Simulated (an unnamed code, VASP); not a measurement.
# K2SrS2: PBEsol and r²SCAN

The system is a crystal of composition K2SrS2. A relaxation of cell and atoms at the r²SCAN+rVV10 level (5 atoms, 6×6×6 k mesh) took 57 s in the unnamed code, on 2 threads of an Arm Neoverse V1.

Starting cell: 5 atoms, space group I4/mmm, edges of 6.030 Å, angles of 125.3°, 125.3° and 81.1°, 28.16 Å³ per atom. Relaxation of cell and atoms, run with the unnamed code. Settings: plane waves to 500 eV with PAW; a 6×6×6 k mesh; no spin polarisation. r²SCAN+rVV10 took 57 s on 2 threads of an Arm Neoverse V1. Result: relaxed volume 28.51 Å³/atom, gap 1.90 eV.

The cell is the same as at the start above. Single point with forces, stress and fields on a grid, run with VASP 6.6.1. Settings: plane waves to 500 eV with PAW (K_sv, S, Sr_sv); a 6×6×6 k mesh; no spin polarisation. PBEsol result: gap 1.33 eV, pressure 0.2 GPa.

The r²SCAN+rVV10 run was launched with `dft run input.yaml --threads 2 --pin off --max-ram 2211MiB --backend cpu --events-out ev --progress --plain --runs-dir out`.

Each time is the wall time of a single run on a shared host, where other jobs can slow it. The times of the unnamed code are those of a development build of December 2026. Gaps are read on the k mesh, which can miss the band edges. Results belong to these settings; their convergence is not shown here.
